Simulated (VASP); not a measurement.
Zn8O7 at 2 levels of theory: results, times and hardware

The system is a periodic cell of composition Zn8O7 with a charge of +2 per cell. A run at the HSE06 level (15 atoms, 1×1×1 k mesh) finished in 4.6 min in VASP, with 1 MPI rank on an Intel Xeon. Every run below took under five minutes.

Cell: 15 atoms, space group P1, edges of 6.500, 6.500 and 5.210 Å, angles of 90°, 90° and 120°, 12.71 Å³ per atom. Single points with forces, stress and fields on a grid, computed with VASP 6.6.1. Settings: plane waves to 520 eV with PAW (O, Zn); a 1×1×1 k mesh; no spin polarisation.

Method  Gap (eV)  Largest force (eV/Å)  Wall time  Hardware                                               Notes
PBE     none      1.230                 81 s       1 MPI rank, Intel Xeon Platinum 8259CL (Cascade Lake)
HSE06   –         1.271                 4.6 min    1 MPI rank, Intel Xeon                                 PRECFOCK = Fast

No cost ratio is given, since the runs differ in hardware and settings. The forces show that the atoms are well away from equilibrium. The time of HSE06 includes a first step with PBE, which took 44 s.

Each step of the HSE06 run was launched with:
    mpirun -np 1 vasp_gam > vasp.out

Each time is the wall time of a single run on a host shared with other jobs, which makes it rough. The 1×1×1 mesh is coarse, and a denser one would cost more. The results hold for the settings shown, and need not be converged.
